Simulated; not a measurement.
CeF2: results and run times by method

The system is a crystal of composition CeF2. A run at the r²SCAN level (3 atoms, 10×10×10 k mesh) took 54 s, on 2 threads of an AMD EPYC 9R45 (Zen 5). Every run below took under a minute.

Cell: 3 atoms, space group Fm-3m, edges of 4.174 Å, angles of 60°, 17.14 Å³ per atom. Single points with forces and stress, computed with an electronic-structure code. Settings: a 10×10×10 k mesh. Each run used 2 threads of an AMD EPYC 9R45 (Zen 5).

Method  Basis        Gap (eV)  Pressure (GPa)  Net moment (μB)  Wall time  Notes
PBE     PAW, 420 eV  none      −3.1            –                0.61 s     no spin polarisation
r²SCAN  PAW, 500 eV  none      −1.6            2.00             54 s       spin-polarised; also populations and fields on a grid

No ratio is drawn from the two times, since the runs differ in settings.

The r²SCAN run was launched with:
    dft run input.yaml --threads 2 --pin off --max-ram 2662MiB --backend cpu --events-out ev --progress --plain --runs-dir out

Times are wall-clock times, each measured once on a shared host, where other jobs can slow it. The times of the program are those of a development build of December 2026. With spin, its times can include a search for a lower state. Some runs may not have reached the lowest state. The results hold for the settings shown, and need not be converged.
